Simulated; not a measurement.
The cost of calculations on AlSn4NH12

AlSn4NH12 has 18 atoms, and is taken here as neutral and with spin multiplicity 3, which need not be its ground state. A run at the PBE0-D4/def2-SVP level (196 basis functions) finished in 21 s, on 4 threads of an Arm Neoverse V1. Every run below took under a minute.

Neighbour distances include: Sn–Sn 2.81 to 2.82 Å, Al–Sn 2.68 to 2.71 Å, Sn–N 2.18 to 2.25 Å, Sn–H 1.72 to 1.73 Å. Single points, run with an electronic-structure code. Settings: def2-SVP (196 functions); unrestricted; no search from other starts; core potential. Hardware for each run: 4 threads of an Arm Neoverse V1.

Method   Energy (hartree)  Wall time  Notes
PBE-D4   −1161.11622       11 s       started from an earlier run
PBE0-D4  −1161.19024       21 s

No cost ratio is given, since the runs differ in settings.

The PBE0-D4 run was launched with:
    dft run in.yaml --threads 4 --pin off --events-out ev --progress --plain --max-ram 4787MiB

Times are wall-clock times, each measured once on a shared host, where other jobs can slow it. The times of the program are those of a development build of December 2026. Results belong to these settings; their convergence is not shown here.
